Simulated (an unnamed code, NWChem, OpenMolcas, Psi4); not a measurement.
# The cost of calculations on SiCl2

SiCl2 (SMILES Cl[Si]Cl) has 3 atoms, and is taken here as neutral and with spin multiplicity 3, which need not be its ground state. A run at the CCSD(T)/cc-pVTZ level (102 basis functions) took 28 s in the unnamed code, on 1 thread of an Arm Neoverse V1.

Neighbour distances: Si–Cl 2.08 Å. Single points, run with the unnamed code. Settings: unrestricted. Each one ran with 1 thread of an Arm Neoverse V1.

| Method | Basis | Energy (hartree) | Correlation energy (hartree) | Wall time | Notes |
| --- | --- | --- | --- | --- | --- |
| PBE | cc-pVTZ (102 functions) | −1209.40502 | – | 12 s |  |
| SVWN5 | cc-pVTZ (102 functions) | −1205.81453 | – | 11 s |  |
| r²SCAN | cc-pVTZ (102 functions) | −1209.84479 | – | 25 s |  |
| HF | cc-pVTZ (102 functions) | −1207.99355 | – | 4.2 s |  |
| HSE06 | cc-pVTZ (102 functions) | −1209.48369 | – | 15 s |  |
| PBE0 | cc-pVTZ (102 functions) | −1209.50520 | – | 16 s |  |
| ωB97M-V | cc-pVTZ (102 functions) | −1209.85866 | – | 89 s |  |
| PBE-QIDH | cc-pVTZ (102 functions) | −1209.24980 | – | 18 s | 15 frozen orbitals |
| MP2 | cc-pVTZ (102 functions) | −1208.43760 | −0.44405 | 4.5 s | 15 frozen orbitals |
| RPA@PBE | cc-pVTZ (102 functions) | −1208.71840 | −0.76311 | 16 s | 15 frozen orbitals |
| CCSD(T) | cc-pVTZ (102 functions) | −1208.49665 | −0.50310 | 28 s | 15 frozen orbitals |
| CCSDT | STO-3G (27 functions) | −1194.80109 | −0.03459 | 0.66 s | 15 frozen orbitals |
| CCSDT(Q) | STO-3G (27 functions) | −1194.80108 | −0.03458 | 0.97 s | 15 frozen orbitals |
| CCSDTQ | STO-3G (27 functions) | −1194.80106 | −0.03456 | 71 s | 15 frozen orbitals |
| full CI | STO-3G (27 functions) | −1194.80104 | – | 0.48 s | 15 frozen orbitals |

No ratio to PBE/cc-pVTZ is drawn for the higher levels, because of different settings or searches for a lower state. MP2/cc-pVTZ gives 88 % of the correlation energy of CCSD(T)/cc-pVTZ.

The geometry is the same as above. Single points, computed with Psi4 1.11. Settings: unrestricted.

| Method | Basis | Energy (hartree) | Correlation energy (hartree) | Dipole (D) | Hardware | Notes |
| --- | --- | --- | --- | --- | --- | --- |
| BLYP | cc-pVTZ (102 functions) | −1209.91893 | – | 1.05 | 1 thread, Intel Xeon Platinum 8259CL (Cascade Lake) |  |
| ωB97X-V | cc-pVTZ (102 functions) | −1209.73203 | – | 1.39 | 1 thread, Intel Xeon 6975P-C (Granite Rapids) |  |
| DSD-PBEP86 | cc-pVTZ (102 functions) | −1209.01833 | – | – | 1 thread, Intel Xeon 6975P-C (Granite Rapids) | 15 frozen orbitals |
| MP3 | cc-pVTZ (102 functions) | −1208.47573 | −0.48218 | – | 1 thread, Intel Xeon 6975P-C (Granite Rapids) | 15 frozen orbitals |
| CCSD | 6-31+G** (69 functions) | −1208.22427 | −0.34058 | – | 1 thread, Intel Xeon 6975P-C (Granite Rapids) | 15 frozen orbitals; Cartesian functions |

The geometry is the same as above. Single points, run with OpenMolcas 26.06. Settings: cc-pVTZ (102 functions); unrestricted. Hardware for each run: 1 thread of an AMD EPYC 7R43 (Zen 3).

| Method | Energy (hartree) | Dipole (D) |
| --- | --- | --- |
| PBE | −1209.40502 | 1.05 |
| r²SCAN | −1209.84479 | 1.29 |
| HF | −1207.99355 | 1.87 |
| B3LYP | −1209.96955 | 1.27 |

The geometry is the same as above. Single points, computed with NWChem 7.3.0. Settings: cc-pVTZ (102 functions); unrestricted. Each one ran with 1 thread of an Intel Xeon 6975P-C (Granite Rapids).

| Method | Energy (hartree) | Correlation energy (hartree) | Dipole (D) | Notes |
| --- | --- | --- | --- | --- |
| SVWN5 | −1205.81453 | – | 1.03 |  |
| HF | −1207.99355 | – | 1.87 |  |
| PBE0 | −1209.50520 | – | 1.31 |  |
| MP2 | −1208.43760 | −0.44405 | – | 15 frozen orbitals |

The CCSD(T)/cc-pVTZ run was launched with `dft run job.yaml --threads 1 --pin off --max-ram 3480MiB --events-out events.jsonl --progress --plain --runs-dir runs`.

Each time is the wall time of a single run on a host shared with other jobs, which makes it rough. The unnamed code was a development build of December 2026, and later builds may differ in speed. Unless noted, its times include a search for a lower state from other starts. Results belong to these settings; their convergence is not shown here.
